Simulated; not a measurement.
How long does HSE06 take for ZnAl47O71?

The system is a supercell of composition ZnAl47O71 with a charge of −1 per cell. A run at the HSE06 level (119 atoms, 1×1×1 k mesh) took 44 s, on one NVIDIA H100 GPU and 4 threads of an AMD EPYC 7R13 (Zen 3). Every run below took under a minute.

Cell: 119 atoms, edges of 9.548, 9.548 and 13.014 Å, angles of 90°, 90° and 120°, 8.63 Å³ per atom. Single points with forces, populations and analysis of states, run with an electronic-structure code. Settings: no spin polarisation. Each one ran with one NVIDIA H100 GPU and 4 threads of an AMD EPYC 7R13 (Zen 3).

Method  Basis        k mesh         Gap (eV)  Largest force (eV/Å)  Wall time  Notes
PBE     PAW, 420 eV  1×1×1 shifted  4.73      0.172                 8.4 s      symmetry off
PBEsol  PAW, 420 eV  1×1×1          4.29      0.072                 7.7 s
r²SCAN  PAW, 500 eV  1×1×1 shifted  5.28      0.135                 14 s       symmetry off
HSE06   PAW, 420 eV  1×1×1          5.68      0.294                 44 s

No ratio to PBE is drawn for r²SCAN or HSE06, since the runs differ in settings. From PBEsol to HSE06 the gap goes from 4.29 to 5.68 eV.

The HSE06 run was launched with:
    dft run in.yaml --threads 4 --pin off --max-ram 61750MiB --runs-dir r --events-out ev --progress --plain --backend cuda --devices 0, --max-vram 37GiB

Each time is the wall time of a single run on a host shared with other jobs, which makes it rough. Other jobs may have used the GPU too. The program was a development build of December 2026, and later builds may differ in speed. Gaps lie between the cell's highest filled and lowest empty level on the k mesh. The 1×1×1 mesh is coarse, and a denser one would cost more. Results belong to these settings; their convergence is not shown here.
